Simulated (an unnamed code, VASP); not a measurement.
# What r²SCAN cost for RbCaH3

The system is a crystal of composition RbCaH3. A relaxation of cell and atoms at the r²SCAN+rVV10 level (10 atoms, 6×6×4 k mesh) needed 52 min in VASP, with 1 MPI rank on an Intel Xeon.

Starting cell: 10 atoms, space group P6_3/mmc, edges of 6.326, 6.326 and 6.210 Å, angles of 90°, 90° and 120°, 21.52 Å³ per atom. Relaxation of cell and atoms, run with VASP 6.6.1. Settings: plane waves to 550 eV with PAW (Ca_sv, H, Rb_sv); a 6×6×4 k mesh; no spin polarisation. r²SCAN+rVV10 took 52 min with 1 MPI rank on an Intel Xeon. Result: relaxed volume 21.74 Å³/atom, gap 3.70 eV.

The time of r²SCAN+rVV10 includes a first relaxation with PBE, which took 9.2 min.

Starting cell: 10 atoms, space group P6_3/mmc, edges of 6.211, 6.211 and 5.533 Å, angles of 90°, 90° and 120°, 18.48 Å³ per atom. Relaxation of cell and atoms, run with the unnamed code. Further output: fields on a grid. Settings: plane waves to 420 eV with PAW; a 6×6×6 k mesh; no spin polarisation. PBEsol result: relaxed volume 21.52 Å³/atom, gap 3.06 eV.

Each step of the r²SCAN+rVV10 run was launched with `mpirun -np 1 vasp_std > vasp.out`.

Each time is the wall time of a single run on a host shared with other jobs, which makes it rough. The unnamed code was a development build of December 2026. Gaps are read on the k mesh, which can miss the band edges. The results hold for the settings shown, and need not be converged.
